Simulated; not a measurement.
The cost of calculations on Zr4P

The system is a crystal of composition Zr4P. A run at the r²SCAN level (5 atoms, 12×12×12 k mesh) took 71 s, on 1 thread of an Arm Neoverse V2.

Cell: 5 atoms, space group R-3m, edges of 11.000 Å, angles of 17.9°, 22.02 Å³ per atom. Single points with forces and stress, computed with an electronic-structure code. Settings: a 12×12×12 k mesh; no spin polarisation. Each run used 1 thread of an Arm Neoverse V2.

Method  Basis        Gap (eV)  Pressure (GPa)  Largest force (eV/Å)  Wall time  Notes
PBE     PAW, 420 eV  none      0.0             0.009                 2.2 min    also bands on a path, DOS, Bader charges, populations and fields on a grid
r²SCAN  PAW, 500 eV  none      0.6             0.076                 71 s

No ratio is drawn from the two times, since the runs differ in settings.

The r²SCAN run was launched with:
    dft run input.yaml --threads 1 --pin off --max-ram 2560MiB --backend cpu --events-out ev --progress --plain --runs-dir out

Times are wall-clock times, each measured once on a shared host, where other jobs can slow it. The times of the program are those of a development build of December 2026. The results hold for the settings shown, and need not be converged.
